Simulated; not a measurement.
What PBE and CCSD(T) cost for C3H6AlBr

C3H6AlBr has 11 atoms, and is taken here as neutral and with spin multiplicity 1. A run at the CCSD(T)/def2-TZVPP level (267 basis functions) needed 4.3 min, on 4 threads of an Arm Neoverse V1. Every run below took under five minutes.

Neighbour distances include: Al–Br 2.58 Å, C–Br 2.06 Å, Al–C 1.96 to 2.45 Å, C–C 1.52 to 1.55 Å. Single points, computed with an electronic-structure code. Each run used 4 threads of an Arm Neoverse V1.

Method     Basis                       Energy (hartree)  Correlation energy (hartree)  HOMO–LUMO gap (eV)  Dipole (D)  Wall time  Notes
PBE-D4     def2-TZVPP (267 functions)  −2933.86319       –                             4.19                1.30        3.3 s      also forces
r²SCAN-D4  def2-TZVPP (267 functions)  −2934.42917       –                             4.69                1.39        7.0 s      also forces
B3LYP-D4   def2-TZVPP (267 functions)  −2934.60990       –                             5.92                1.35        7.0 s      also forces
PBE0-D4    def2-TZVPP (267 functions)  −2933.99284       –                             6.36                –           4.3 s
ωB97X-V    def2-TZVPP (267 functions)  −2934.23326       –                             10.70               –           11 s
B2PLYP     def2-TZVPP (267 functions)  −2933.92610       –                             –                   –           8.5 s      17 frozen orbitals
MP2        def2-QZVPP (510 functions)  −2932.73165       −1.22263                      –                   –           32 s       17 frozen orbitals
CCSD(T)    def2-TZVPP (267 functions)  −2932.39123       −0.94365                      –                   –           4.3 min    17 frozen orbitals

On like hardware and at like settings, r²SCAN-D4/def2-TZVPP took about 2.1 times as long as PBE-D4/def2-TZVPP, and B3LYP-D4/def2-TZVPP about 2.1 times. No ratio to PBE-D4/def2-TZVPP is drawn for the other higher levels, since the runs differ in settings.

The CCSD(T)/def2-TZVPP run was launched with:
    dft run in.yaml --threads 4 --pin off --events-out ev --progress --plain --max-ram 10444MiB

Times are wall-clock times, each measured once on a shared host, where other jobs can slow it. The times of the program are those of a development build of December 2026. Unless noted, its times include a search for a lower state from other starts. The results hold for the settings shown, and need not be converged.
